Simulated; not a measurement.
# The cost of calculations on CH7BGaGeLi

CH7BGaGeLi has 12 atoms, and is taken here as neutral and with spin multiplicity 1. A run at the r²SCAN-D4/def2-SVP level (136 basis functions) finished in 9.7 s, on 2 threads of an AMD EPYC (Zen 3).

Neighbour distances include: Ga–Ge 2.66 Å, B–Ge 2.00 Å, Li–Ge 2.70 Å, Li–Ga 2.86 Å. Single points, computed with an electronic-structure code. Hardware for each run: 2 threads of an AMD EPYC (Zen 3).

| Method | Basis | Energy (hartree) | Wall time | Notes |
| --- | --- | --- | --- | --- |
| r²SCAN-D4 | def2-SVP (136 functions) | −4075.82589 | 9.7 s | no search from other starts |
| HF | STO-3G (58 functions) | −4025.68022 | 10 s |  |

No ratio is drawn from the two times, since the runs differ in settings.

The r²SCAN-D4/def2-SVP run was launched with `dft run input.yaml --threads 2 --pin off --max-ram 4350MiB --events-out events.jsonl --progress --plain --runs-dir runs`.

Each time is the wall time of a single run on a host shared with other jobs, which makes it rough. The times of the program are those of a development build of December 2026. Unless noted, its times include a search for a lower state from other starts. The results hold for the settings shown, and need not be converged.
